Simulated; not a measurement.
Nb2PtSe5 at 2 levels of theory: results, times and hardware

The system is a crystal of composition Nb2PtSe5. A run at the r²SCAN level (8 atoms, 12×12×2 k mesh) finished in 1.7 min, on 1 thread of an AMD EPYC 7R43 (Zen 3). Every run below took under five minutes.

Cell: 8 atoms, space group P3m1, edges of 3.527, 3.527 and 16.992 Å, angles of 90°, 90° and 120°, 22.88 Å³ per atom. Single points with forces and stress, computed with an electronic-structure code. Settings: a 12×12×2 k mesh; no spin polarisation. Each run used 1 thread of an AMD EPYC 7R43 (Zen 3).

Method  Basis        Gap (eV)  Pressure (GPa)  Largest force (eV/Å)  Wall time  Notes
PBE     PAW, 420 eV  none      0.0             0.009                 3.2 min    also DOS, populations and fields on a grid
r²SCAN  PAW, 500 eV  none      −1.3            0.406                 1.7 min

No cost ratio is given, since the runs differ in settings.

The r²SCAN run was launched with:
    dft run input.yaml --threads 1 --pin off --max-ram 2560MiB --backend cpu --events-out ev --progress --plain --runs-dir out

Times are wall-clock times, each measured once on a shared host, where other jobs can slow it. The times of the program are those of a development build of December 2026. The results hold for the settings shown, and need not be converged.
